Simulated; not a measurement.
# What PBE and r²SCANh cost for C3H7NO

C3H7NO has 12 atoms, and is taken here with a charge of −1 and with spin multiplicity 2. A run at the r²SCANh-D3(BJ)/pcseg-2 level (248 basis functions) needed 42 s, on 4 threads of an AMD EPYC 7B13 (Zen 3). Every run below took under a minute.

Neighbour distances include: C–O 1.35 Å, C–N 1.43 Å, C–C 1.34 to 1.48 Å, O–H 0.98 Å. Single points, computed with an electronic-structure code. Hardware for each run: 4 threads of an AMD EPYC 7B13 (Zen 3).

| Method | Basis | Energy (hartree) | Wall time | Notes |
| --- | --- | --- | --- | --- |
| PBE-D3(BJ) | ANO-RCC-VTZP (248 functions) | −248.41293 | 19 s | restricted open-shell |
| r²SCANh-D3(BJ) | pcseg-2 (248 functions) | −248.37686 | 42 s | unrestricted; also forces |

No cost ratio is given, since the runs differ in settings.

The r²SCANh-D3(BJ)/pcseg-2 run was launched with `dft run in.yaml --threads 4 --pin off --events-out ev --progress --plain --max-ram 10444MiB`.

Times are wall-clock times, each measured once on a shared host, where other jobs can slow it. The program was a development build of December 2026, and later builds may differ in speed. Unless noted, its times include a search for a lower state from other starts. The results hold for the settings shown, and need not be converged.
